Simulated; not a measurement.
# C2H6BFO at 12 levels of theory: results, times and hardware

C2H6BFO has 11 atoms, and is taken here as neutral and with spin multiplicity 1. A run at the CCSD(T)/def2-TZVPP level (239 basis functions) took 2.2 min, on 4 threads of an Arm Neoverse V2. Every run below took under five minutes.

Neighbour distances include: B–F 1.34 Å, C–O 1.42 Å, B–O 1.35 Å, B–C 1.56 Å. The geometry need not be a minimum. Single points, computed with an electronic-structure code. Hardware for each run: 4 threads of an Arm Neoverse V2.

| Method | Basis | Energy (hartree) | Correlation energy (hartree) | HOMO–LUMO gap (eV) | Wall time | Notes |
| --- | --- | --- | --- | --- | --- | --- |
| BLYP-D4 | def2-TZVPP (239 functions) | −279.90869 | – | – | 1.6 s |  |
| PBE-D4 | def2-TZVPP (239 functions) | −279.64694 | – | – | 1.6 s |  |
| B97M-V | def2-TZVPP (239 functions) | −279.92985 | – | – | 6.5 s |  |
| r²SCAN-D4 | def2-TZVPP (239 functions) | −279.83058 | – | – | 3.0 s |  |
| HF | STO-3G (31 functions) | −274.68706 | – | – | 0.10 s |  |
| B3LYP-D4 | def2-TZVPP (239 functions) | −279.99721 | – | – | 1.8 s |  |
| PBE0-D4 | def2-TZVPP (239 functions) | −279.66802 | – | 9.93 | 2.1 s |  |
| ωB97M-V | def2-TZVPP (239 functions) | −279.86942 | – | – | 6.5 s |  |
| B2PLYP | def2-TZVPP (239 functions) | −279.77358 | – | – | 3.9 s | 5 frozen orbitals |
| MP2 | def2-QZVPP (465 functions) | −279.47265 | −1.00243 | – | 18 s | 5 frozen orbitals |
| RPA@PBE | def2-TZVPP (239 functions) | −279.89398 | −1.49068 | – | 4.3 s | 5 frozen orbitals |
| CCSD(T) | def2-TZVPP (239 functions) | −279.45446 | −0.99728 | – | 2.2 min | 5 frozen orbitals |

At the same numerical settings on the same kind of machine, B2PLYP/def2-TZVPP took about 2.4 times as long as PBE-D4/def2-TZVPP, RPA@PBE/def2-TZVPP about 2.6 times and CCSD(T)/def2-TZVPP about 79 times. No ratio to PBE-D4/def2-TZVPP is drawn for MP2/def2-QZVPP, since the runs differ in settings.

The CCSD(T)/def2-TZVPP run was launched with `dft run in.yaml --threads 4 --pin off --events-out ev --progress --plain --max-ram 9574MiB`.

Times are wall-clock times, each measured once on a host shared with other jobs, which makes it rough. The program was a development build of December 2026, and later builds may differ in speed. Unless noted, its times include a search for a lower state from other starts. Results belong to these settings; their convergence is not shown here.
